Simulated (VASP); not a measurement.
# Timings for S: PBE, r²SCAN and more

The system is a crystal of composition S. A relaxation of cell and atoms at the r²SCAN level (1 atom, 7×7×7 k mesh) finished in 32 s in VASP, with 1 MPI rank on an Intel Xeon Platinum 8375C (Ice Lake). Every run below took under a minute.

Starting cell: 1 atom, space group Fm-3m, edges of 2.970 Å, angles of 60°, 18.52 Å³ per atom. Relaxations of cell and atoms, computed with VASP 6.6.1. Settings: no spin polarisation.
- PBE (plane waves to 500 eV with PAW (S); 19×19×19 mesh): 25 s with 1 MPI rank on an Intel Xeon; relaxed volume 15.84 Å³/atom, no gap
- PBEsol (plane waves to 500 eV with PAW (S); 17×17×17 mesh): 54 s with 1 MPI rank on an AMD EPYC 7R43 (Zen 3); relaxed volume 14.91 Å³/atom, no gap
- r²SCAN (plane waves to 550 eV with PAW (S); 7×7×7 mesh): 32 s with 1 MPI rank on an Intel Xeon Platinum 8375C (Ice Lake); relaxed volume 16.10 Å³/atom, no gap

No ratio to PBE is drawn for r²SCAN, since the runs differ in hardware and settings. The time of r²SCAN includes a first relaxation with PBE, which took 4.5 s.

Each step of the r²SCAN run was launched with `mpirun -np 1 vasp_std > vasp.out`.

Each time is the wall time of a single run on a host shared with other jobs, which makes it rough. The results hold for the settings shown, and need not be converged.
